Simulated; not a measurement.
# The cost of calculations on C2H4AlO

C2H4AlO (SMILES C=C[O+]=[Al-3].[H+]) has 8 atoms, and is taken here with a charge of −1 and with spin multiplicity 1. A run at the r²SCAN-D4/def2-SVPD level (119 basis functions) needed 4.2 s, on 2 threads of an Intel Xeon at 2.5 GHz (Skylake/Cascade Lake). Every run below took under ten seconds.

Neighbour distances: Al–O 1.74 Å, C–O 1.31 Å, C–C 1.34 Å, C–H 1.08 to 1.10 Å. No bond of normal length joins C2H3AlO and H, which come within 2.03 Å. Single points, computed with an electronic-structure code. Each one ran with 2 threads of an Intel Xeon at 2.5 GHz (Skylake/Cascade Lake).
- r²SCAN-D4 (def2-SVPD, 119 functions; no search from other starts): 4.2 s; energy −395.97398 hartree
- HF (STO-3G, 28 functions): 0.47 s; energy −389.67572 hartree

No cost ratio is given, since the runs differ in settings.

The r²SCAN-D4/def2-SVPD run was launched with `dft run input.yaml --threads 2 --pin off --max-ram 4350MiB --events-out events.jsonl --progress --plain --runs-dir runs`.

Times are wall-clock times, each measured once on a host shared with other jobs, which makes it rough. The times of the program are those of a development build of December 2026. Unless noted, its times include a search for a lower state from other starts. Results belong to these settings; their convergence is not shown here.
